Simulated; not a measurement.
# What PBE and CCSD(T) cost for C2H6O3W

C2H6O3W has 12 atoms, and is taken here with a charge of +1 and with spin multiplicity 2. A run at the CCSD(T)/def2-SVP level (132 basis functions) took 2.7 min, on 4 threads of an Arm Neoverse V1, building on an earlier run. Every run below took under five minutes.

Neighbour distances include: W–O 1.90 to 1.92 Å, W–C 1.75 Å, C–C 1.47 Å, O–H 0.96 to 0.97 Å. Single points, run with an electronic-structure code. Settings: unrestricted; no search from other starts; core potential. Each run used 4 threads of an Arm Neoverse V1.

| Method | Basis | Energy (hartree) | Correlation energy (hartree) | Wall time | Notes |
| --- | --- | --- | --- | --- | --- |
| PBE-D4 | def2-TZVP (231 functions) | −372.24658 | – | 5.5 s | started from an earlier run |
| PBE0-D4 | def2-TZVP (231 functions) | −372.17503 | – | 19 s |  |
| ωB97X-V | def2-TZVP (231 functions) | −372.36887 | – | 49 s | started from an earlier run |
| CCSD(T) | def2-SVP (132 functions) | −370.94990 | −1.22492 | 2.7 min | 5 frozen orbitals; started from an earlier run |

No ratio to PBE-D4/def2-TZVP is drawn for PBE0-D4/def2-TZVP, ωB97X-V/def2-TZVP or CCSD(T)/def2-SVP, because of different settings or a start from an earlier run. ⟨S²⟩ of the unrestricted determinant reaches 0.93, against 0.75 for a pure spin state.

The CCSD(T)/def2-SVP run was launched with `dft run in.yaml --threads 4 --pin off --events-out ev --progress --plain --max-ram 4787MiB`.

Each time is the wall time of a single run on a shared host, where other jobs can slow it. The program was a development build of December 2026, and later builds may differ in speed. The results hold for the settings shown, and need not be converged.
